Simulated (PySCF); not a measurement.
# The cost of calculations on C6H14AlN

C6H14AlN (SMILES CC#CC[N+](C)(C)[AlH3-]) has 22 atoms, and is taken here as neutral and with spin multiplicity 1. An NMR calculation at the B3LYP/pcSseg-1 level (213 basis functions) took 32 s in PySCF, on 1 thread of an Arm Neoverse V2. Every run below took under a minute.

Neighbour distances include: Al–N 2.08 Å, C–N 1.47 to 1.48 Å, C–C 1.21 to 1.46 Å, Al–H 1.61 Å. NMR calculations, computed with PySCF 2.14.0 (with in-house routines). Settings: pcSseg-1 (213 functions); density fitting. Hardware for each run: 1 thread of an Arm Neoverse V2.
- B3LYP: 32 s; mean C shielding 128.2 ppm, mean H shielding 28.56 ppm, HOMO–LUMO gap 7.14 eV
- PBE0 (continuum solvent, dichloromethane): 35 s; mean C shielding 133.4 ppm, mean H shielding 28.41 ppm, HOMO–LUMO gap 7.84 eV

No ratio is drawn from the two times, since the runs differ in settings.

Each time is the wall time of a single run on a shared host, where other jobs can slow it. Results belong to these settings; their convergence is not shown here.
